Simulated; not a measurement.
# The cost of calculations on CHOP

CHOP has 4 atoms, and is taken here with a charge of +1 and with spin multiplicity 2. A run at the CCSD(T)/def2-QZVPP level (214 basis functions) finished in 52 s, on 4 threads of an Arm Neoverse V2.

Neighbour distances: C–P 1.68 Å, C–O 1.15 Å, P–H 1.42 Å. Single points, computed with an electronic-structure code.

| Method | Basis | Energy (hartree) | Correlation energy (hartree) | Wall time | Hardware | Notes |
| --- | --- | --- | --- | --- | --- | --- |
| PBE | cc-pVDZ (51 functions) | −454.64344 | – | 0.85 s | 1 thread, AMD EPYC 7B13 (Zen 3) | unrestricted |
| revPBE | cc-pVDZ (51 functions) | −454.83474 | – | 0.88 s | 1 thread, AMD EPYC 7B13 (Zen 3) | unrestricted |
| r²SCAN | cc-pVDZ (51 functions) | −454.83617 | – | 2.1 s | 1 thread, AMD EPYC 7B13 (Zen 3) | unrestricted |
| HF | cc-pVDZ (51 functions) | −453.72481 | – | 1.0 s | 1 thread, AMD EPYC 7B13 (Zen 3) | unrestricted |
| B3LYP | cc-pVDZ (51 functions) | −454.93608 | – | 1.3 s | 1 thread, AMD EPYC 7B13 (Zen 3) | unrestricted |
| PBE0 | cc-pVDZ (51 functions) | −454.66343 | – | 1.4 s | 1 thread, AMD EPYC 7B13 (Zen 3) | unrestricted |
| ωB97M-V | cc-pVDZ (51 functions) | −454.86833 | – | 4.7 s | 1 thread, AMD EPYC 7B13 (Zen 3) | unrestricted |
| B2PLYP | cc-pVDZ (51 functions) | −454.69421 | – | 1.6 s | 1 thread, AMD EPYC 7B13 (Zen 3) | 7 frozen orbitals; unrestricted |
| MP2 | cc-pVDZ (51 functions) | −454.12345 | −0.40520 | 2.0 s | 1 thread, AMD EPYC 7B13 (Zen 3) | 7 frozen orbitals; restricted open-shell; also forces |
| RPA@PBE | cc-pVDZ (51 functions) | −454.32034 | −0.62920 | 1.4 s | 1 thread, AMD EPYC 7B13 (Zen 3) | 7 frozen orbitals; unrestricted |
| MRCISD+Q(9,6) | STO-3G (20 functions) | −448.68115 | – | 0.84 s | 1 thread, AMD EPYC 7B13 (Zen 3) | frozen core; restricted open-shell |
| CCSD(T) | cc-pVDZ (51 functions) | −454.15720 | −0.43239 | 3.2 s | 1 thread, AMD EPYC 7B13 (Zen 3) | 7 frozen orbitals; unrestricted |
| CCSD(T) | def2-TZVPP (118 functions) | −454.30041 | −0.52570 | 3.8 s | 1 × NVIDIA H100 + 2 threads, AMD EPYC 7R13 (Zen 3) | 7 frozen orbitals; unrestricted |
| CCSD(T) | def2-QZVPP (214 functions) | −454.34675 | −0.55751 | 52 s | 4 threads, Arm Neoverse V2 | 7 frozen orbitals; unrestricted |
| CCSDT(Q) | cc-pVDZ (51 functions) | −454.16041 | −0.43560 | 61 s | 1 thread, AMD EPYC 7B13 (Zen 3) | 7 frozen orbitals; unrestricted |

No ratio to PBE/cc-pVDZ is drawn for the higher levels, because of different hardware or settings or searches for a lower state. CCSDT(Q)/cc-pVDZ lies 3.21 millihartree below CCSD(T)/cc-pVDZ.

The CCSD(T)/def2-QZVPP run was launched with `dft run in.yaml --threads 4 --pin off --events-out ev --progress --plain --max-ram 9574MiB`.

Each time is the wall time of a single run on a shared host, where other jobs can slow it. Other jobs may have used the GPU too. The times of the program are those of a development build of December 2026. Unless noted, its times include a search for a lower state from other starts. Results belong to these settings; their convergence is not shown here.
